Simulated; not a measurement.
# The cost of calculations on C3H5KZn

C3H5KZn has 10 atoms, and is taken here as neutral and with spin multiplicity 1. A run at the CCSD(T)/def2-SVP level (122 basis functions) needed 37 s, on 2 threads of an Arm Neoverse V1.

Neighbour distances: K–Zn 3.26 Å, Zn–C 2.00 Å, C–C 1.34 to 1.50 Å, C–H 1.10 to 1.11 Å. Single points, run with an electronic-structure code. Hardware for each run: 2 threads of an Arm Neoverse V1.

| Method | Basis | Energy (hartree) | Correlation energy (hartree) | HOMO–LUMO gap (eV) | Dipole (D) | Wall time | Notes |
| --- | --- | --- | --- | --- | --- | --- | --- |
| PBE0 | def2-TZVPD (243 functions) | −2496.08282 | – | 2.55 | 8.43 | 14 s | also forces |
| MP2 | def2-TZVPP (260 functions) | −2494.97282 | −1.50287 | – | – | 11 s | 13 frozen orbitals |
| CCSD(T) | def2-SVP (122 functions) | −2493.90070 | −0.87916 | – | – | 37 s | 13 frozen orbitals |

No ratio to PBE0/def2-TZVPD is drawn for MP2/def2-TZVPP or CCSD(T)/def2-SVP, since the runs differ in settings.

Another geometry was used too. Neighbour distances: K–Zn 2.88 Å, Zn–C 2.11 Å, C–C 1.32 to 1.51 Å, C–H 1.09 to 1.11 Å. Single point, computed with an electronic-structure code. Settings: def2-SVP (122 functions); no search from other starts. r²SCAN-D4 took 3.6 s on 2 threads of an Arm Neoverse V1. Result: energy −2496.04345 hartree.

The CCSD(T)/def2-SVP run was launched with `dft run input.yaml --threads 2 --pin off --max-ram 4350MiB --events-out events.jsonl --progress --plain --runs-dir runs`.

Times are wall-clock times, each measured once on a host shared with other jobs, which makes it rough. The times of the program are those of a development build of December 2026. Unless noted, its times include a search for a lower state from other starts. The results hold for the settings shown, and need not be converged.
